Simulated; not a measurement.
# How long does r²SCAN take for Rb2HfF6?

The system is a crystal of composition Rb2HfF6. A relaxation of cell and atoms at the r²SCAN+rVV10 level (9 atoms, 6×6×6 k mesh) finished in 4.1 min, on 4 threads of an Arm Neoverse V1. Every run below took under five minutes.

Starting cell: 9 atoms, space group I-42m, edges of 9.543 Å, angles of 149.1°, 149.1° and 44.2°, 25.37 Å³ per atom. Relaxation of cell and atoms, run with an electronic-structure code. Settings: plane waves to 500 eV with PAW; a 6×6×6 k mesh; no spin polarisation. r²SCAN+rVV10 took 4.1 min on 4 threads of an Arm Neoverse V1. Result: relaxed volume 22.97 Å³/atom, gap 3.21 eV.

Starting cell: 9 atoms, space group I-42m, edges of 8.397 Å, angles of 149.5°, 149.5° and 43.7°, 16.91 Å³ per atom. Relaxation of cell and atoms, run with an electronic-structure code. Settings: plane waves to 420 eV with PAW; a 6×6×6 k mesh; no spin polarisation. PBEsol took 3.1 min on 4 threads of an Arm Neoverse V1. Result: relaxed volume 25.37 Å³/atom, gap 2.71 eV.

The r²SCAN+rVV10 run was launched with `dft run input.yaml --threads 4 --pin off --max-ram 4608MiB --backend cpu --events-out ev --progress --plain --runs-dir out`.

Each time is the wall time of a single run on a shared host, where other jobs can slow it. The times of the program are those of a development build of December 2026. Gaps are read on the k mesh, which can miss the band edges. Results belong to these settings; their convergence is not shown here.
